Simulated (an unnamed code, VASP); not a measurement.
# CaB2C2 at 2 levels of theory: results, times and hardware

The system is a crystal of composition CaB2C2. A relaxation of cell and atoms at the r²SCAN+rVV10 level (5 atoms, 12×12×4 k mesh) needed 14 min in VASP, with 1 MPI rank on an Intel Xeon.

Starting cell: 5 atoms, space group P-3m1, edges of 2.910, 2.910 and 5.727 Å, angles of 90°, 90° and 120°, 8.40 Å³ per atom. Relaxation of cell and atoms, computed with VASP 6.6.1. Settings: plane waves to 660 eV with PAW (B, C, Ca_sv); a 12×12×4 k mesh; no spin polarisation. r²SCAN+rVV10 took 14 min with 1 MPI rank on an Intel Xeon. Result: relaxed volume 8.54 Å³/atom, gap 0.01 eV.

The time of r²SCAN+rVV10 includes a first relaxation with PBE, which took 2.0 min.

Starting cell: 10 atoms, space group P1, edges of 2.932, 5.768 and 5.695 Å, angles of 90.7°, 89.5° and 119.9°, 8.35 Å³ per atom. Relaxation of cell and atoms, computed with the unnamed code. Further output: fields on a grid. Settings: plane waves to 420 eV with PAW; an 8×8×4 k mesh; no spin polarisation; PBEsol. Result: relaxed volume 8.40 Å³/atom, no gap.

Each step of the r²SCAN+rVV10 run was launched with `mpirun -np 1 vasp_std > vasp.out`.

Each time is the wall time of a single run on a shared host, where other jobs can slow it. The unnamed code was a development build of December 2026. Gaps are read on the k mesh, which can miss the band edges. The results hold for the settings shown, and need not be converged.
